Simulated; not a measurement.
# The cost of calculations on C10H24GeO

C10H24GeO has 36 atoms, and is taken here with a charge of +1 and with spin multiplicity 2. A run at the PBE0-D4/def2-SVP level (306 basis functions) took 36 s, on 4 threads of an Arm Neoverse V1. Every run below took under a minute.

Neighbour distances include: Ge–O 1.80 Å, Ge–C 1.96 to 1.97 Å, C–O 1.43 Å, C–C 1.53 Å. Single points, computed with an electronic-structure code. Settings: def2-SVP (306 functions); unrestricted; no search from other starts. Each one ran with 4 threads of an Arm Neoverse V1.
- PBE-D4 (started from an earlier run): 18 s; energy −2545.94853 hartree
- PBE0-D4: 36 s; energy −2546.07472 hartree

No cost ratio is given, since the runs differ in settings.

The PBE0-D4 run was launched with `dft run in.yaml --threads 4 --pin off --events-out ev --progress --plain --max-ram 6963MiB`.

Times are wall-clock times, each measured once on a host shared with other jobs, which makes it rough. The program was a development build of December 2026, and later builds may differ in speed. The results hold for the settings shown, and need not be converged.
